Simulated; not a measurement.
# Timings for Ga2H4O2Cl2: BLYP, CCSD(T) and more

Ga2H4O2Cl2 has 10 atoms, and is taken here as neutral and with spin multiplicity 1. A run at the CCSD(T)/def2-SVP level (148 basis functions) finished in 33 s, on 8 threads of an Intel Xeon at 2.5 GHz. Every run below took under a minute.

Neighbour distances include: Ga–Ga 2.94 Å, Ga–Cl 2.15 to 2.16 Å, Ga–O 1.94 Å, Ga–H 1.55 Å. Single points, run with an electronic-structure code. Each one ran with 8 threads of an Intel Xeon at 2.5 GHz.

| Method | Basis | Energy (hartree) | Correlation energy (hartree) | HOMO–LUMO gap (eV) | Wall time | Notes |
| --- | --- | --- | --- | --- | --- | --- |
| BLYP-D4 | def2-TZVPP (298 functions) | −4923.41656 | – | 5.86 | 11 s |  |
| revPBE-D4 | def2-TZVPP (298 functions) | −4922.80979 | – | 6.03 | 10 s |  |
| B97M-V | def2-TZVPP (298 functions) | −4922.28142 | – | 6.56 | 23 s |  |
| r²SCAN-D4 | def2-TZVPP (298 functions) | −4923.15496 | – | 6.71 | 18 s | also forces |
| BHLYP-D4 | def2-TZVPP (298 functions) | −4923.19496 | – | 10.15 | 15 s |  |
| HSE06-D4 | def2-TZVPP (298 functions) | −4922.31436 | – | 7.38 | 19 s |  |
| PBE0-D4 | def2-TZVPP (298 functions) | −4922.33815 | – | 8.15 | 16 s |  |
| PBE-QIDH | def2-TZVPP (298 functions) | −4921.48191 | – | – | 23 s | 30 frozen orbitals |
| MP2 | def2-TZVPP (298 functions) | −4919.22342 | −1.32136 | – | 21 s | 30 frozen orbitals |
| RPA@PBE | def2-TZVPP (298 functions) | −4919.84608 | −2.05712 | – | 10 s | 30 frozen orbitals |
| CCSD(T) | def2-SVP (148 functions) | −4918.02186 | −1.11976 | – | 33 s | 30 frozen orbitals |

With matching settings and hardware, PBE0-D4/def2-TZVPP took about 0.67 times as long as B97M-V/def2-TZVPP, and RPA@PBE/def2-TZVPP about 0.43 times. A ratio under one can come from fewer iterations or a quieter host. No ratio to B97M-V/def2-TZVPP is drawn for some of the others, because of different settings or possibly different loads on the hosts.

The CCSD(T)/def2-SVP run was launched with `dft run in.yaml --threads 8 --pin off --events-out ev --progress --plain --max-ram 20889MiB`.

Each time is the wall time of a single run on a host shared with other jobs, which makes it rough. The program was a development build of December 2026, and later builds may differ in speed. Unless noted, its times include a search for a lower state from other starts. The results hold for the settings shown, and need not be converged.
